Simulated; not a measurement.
# TiHOI3 at 2 levels of theory: results, times and hardware

TiHOI3 (SMILES [OH][Ti]([I])([I])[I]) has 6 atoms, and is taken here as neutral and with spin multiplicity 3, which need not be its ground state. A run at the ωB97M-V/ANO-RCC-VTZP level (307 basis functions) needed 5.2 min, on 4 threads of an Intel Xeon 6975P-C (Granite Rapids).

Neighbour distances: Ti–I 2.55 Å, Ti–O 1.73 Å, O–H 0.96 Å. Single point, run with an electronic-structure code. Settings: ANO-RCC-VTZP (307 functions); unrestricted. ωB97M-V took 5.2 min on 4 threads of an Intel Xeon 6975P-C (Granite Rapids). Result: energy −22275.20241 hartree.

Another geometry was used too. Neighbour distances: Ti–I 2.70 to 2.72 Å, Ti–O 1.68 Å, O–H 0.96 Å. Single point, computed with an electronic-structure code. Settings: def2-SVP (128 functions); unrestricted; no search from other starts; core potential. r²SCAN-D4 took 27 s on 2 threads of an Arm Neoverse V2. Result: energy −1818.68791 hartree.

The ωB97M-V/ANO-RCC-VTZP run was launched with `dft run in.yaml --threads 4 --pin off --events-out ev --progress --plain --max-ram 11315MiB`.

Each time is the wall time of a single run on a host shared with other jobs, which makes it rough. The program was a development build of December 2026, and later builds may differ in speed. Unless noted, its times include a search for a lower state from other starts. Results belong to these settings; their convergence is not shown here.
